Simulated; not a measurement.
# Timings for C4H5ClN2S: HF and r²SCAN

C4H5ClN2S (SMILES CNc1cnsc1Cl) has 13 atoms, and is taken here as neutral and with spin multiplicity 1. A run at the r²SCAN-D4/def2-SVP level (145 basis functions) needed 2.3 s, on 4 threads of an Arm Neoverse V1. Every run below took under ten seconds.

Neighbour distances include: C–Cl 1.71 Å, N–S 1.62 Å, C–S 1.74 Å, C–N 1.30 to 1.45 Å. Single points, run with an electronic-structure code. Hardware for each run: 4 threads of an Arm Neoverse V1.
- r²SCAN-D4 (def2-SVP, 145 functions; no search from other starts): 2.3 s; energy −1122.63049 hartree
- HF (STO-3G, 53 functions): 0.26 s; energy −1107.72055 hartree

No cost ratio is given, since the runs differ in settings.

The r²SCAN-D4/def2-SVP run was launched with `dft run input.yaml --threads 4 --pin off --max-ram 7830MiB --events-out events.jsonl --progress --plain --runs-dir runs`.

Times are wall-clock times, each measured once on a shared host, where other jobs can slow it. The program was a development build of December 2026, and later builds may differ in speed. Unless noted, its times include a search for a lower state from other starts. The results hold for the settings shown, and need not be converged.
